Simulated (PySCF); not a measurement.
# The cost of calculations on CBF5

CBF5 (SMILES FC(F)=[F+].F[B]F) has 7 atoms, and is taken here with a charge of +1 and with spin multiplicity 2. A run at the B3LYP-D3(BJ)/ma-def2-TZVP level (245 basis functions) needed 28 s in PySCF, on 1 thread of an Arm Neoverse N1. Every run below took under a minute.

Neighbour distances: C–F 1.28 Å, B–F 1.26 Å. No bond of normal length joins BF2 and CF3, which come within 2.02 Å. Single points, run with PySCF 2.14.0 (with in-house routines). Settings: ma-def2-TZVP (245 functions); unrestricted; density fitting. Hardware for each run: 1 thread of an Arm Neoverse N1.

| Method | Energy (hartree) | Wall time |
| --- | --- | --- |
| B3LYP-D3(BJ) | −562.11343 | 28 s |
| PBE0-D3(BJ) | −561.56328 | 28 s |

Times are wall-clock times, each measured once on a shared host, where other jobs can slow it. Results belong to these settings; their convergence is not shown here.
